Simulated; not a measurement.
# What r²SCAN and CCSD(T) cost for C2H5AlMg

C2H5AlMg (SMILES C=[CH][AlH][MgH]) has 9 atoms, and is taken here as neutral and with spin multiplicity 1. A run at the CCSD(T)/def2-TZVP level (161 basis functions) finished in 44 s, on 2 threads of an Arm Neoverse V1. Every run below took under a minute.

Neighbour distances include: Mg–Al 2.55 Å, Al–C 2.01 Å, C–C 1.34 Å, Al–H 1.60 Å. Single points, run with an electronic-structure code. Each one ran with 2 threads of an Arm Neoverse V1.

| Method | Basis | Energy (hartree) | Wall time | Notes |
| --- | --- | --- | --- | --- |
| r²SCAN-D4 | def2-SVP (89 functions) | −521.33937 | 2.1 s | no search from other starts |
| HF | STO-3G (33 functions) | −513.72811 | 0.14 s |  |

No cost ratio is given, since the runs differ in settings.

Another geometry was used too. Neighbour distances include: Mg–Al 2.74 Å, Al–C 1.96 Å, C–C 1.35 Å, Al–H 1.61 Å. Single point, run with an electronic-structure code. Settings: def2-TZVP (161 functions). CCSD(T) (8 frozen orbitals) took 44 s on 2 threads of an Arm Neoverse V1. Result: energy −520.81087 hartree, correlation energy −0.65620 hartree.

The CCSD(T)/def2-TZVP run was launched with `dft run input.yaml --threads 2 --pin off --max-ram 4350MiB --events-out events.jsonl --progress --plain --runs-dir runs`.

Each time is the wall time of a single run on a shared host, where other jobs can slow it. The program was a development build of December 2026, and later builds may differ in speed. Unless noted, its times include a search for a lower state from other starts. Results belong to these settings; their convergence is not shown here.
